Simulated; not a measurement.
V3: results and run times by method

V3 has 3 atoms, and is taken here with a charge of +1 and with spin multiplicity 5, which need not be its ground state. A run at the RPA@PBE/def2-TZVP level (135 basis functions) needed 4.0 s, on 4 threads of an Intel Xeon 6975P-C (Granite Rapids), building on an earlier run. Every run below took under five minutes.

Neighbour distances: V–V 2.59 to 2.94 Å. Single points, run with an electronic-structure code. Settings: unrestricted; no search from other starts. Each run used 4 threads of an Intel Xeon 6975P-C (Granite Rapids).

Method     Basis                      Energy (hartree)  Correlation energy (hartree)  Wall time  Notes
PBE-D4     def2-TZVP (135 functions)  −2830.96162       –                             4.5 s      started from an earlier run
r²SCAN-D4  def2-TZVP (135 functions)  −2831.53935       –                             24 s       started from an earlier run
HF         STO-3G (54 functions)      −2798.94947       –                             1.8 s
B3LYP-D4   def2-TZVP (135 functions)  −2831.67000       –                             14 s       started from an earlier run
PBE0-D4    def2-TZVP (135 functions)  −2830.99966       –                             26 s       started from an earlier run
ωB97M-V    def2-TZVP (135 functions)  −2831.41715       –                             63 s       started from an earlier run
PBE-QIDH   def2-TZVP (135 functions)  −2830.54261       –                             36 s       15 frozen orbitals; started from an earlier run
RPA@PBE    def2-TZVP (135 functions)  −2829.83553       −1.74893                      4.0 s      15 frozen orbitals; started from an earlier run

No ratio to PBE-D4/def2-TZVP is drawn for the higher levels, because of a start from an earlier run. ⟨S²⟩ of the unrestricted determinant reaches 9.91, against 6.00 for a pure spin state.

The RPA@PBE/def2-TZVP run was launched with:
    dft run in.yaml --threads 4 --pin off --events-out ev --progress --plain --max-ram 3916MiB

Each time is the wall time of a single run on a host shared with other jobs, which makes it rough. The times of the program are those of a development build of December 2026. The results hold for the settings shown, and need not be converged.
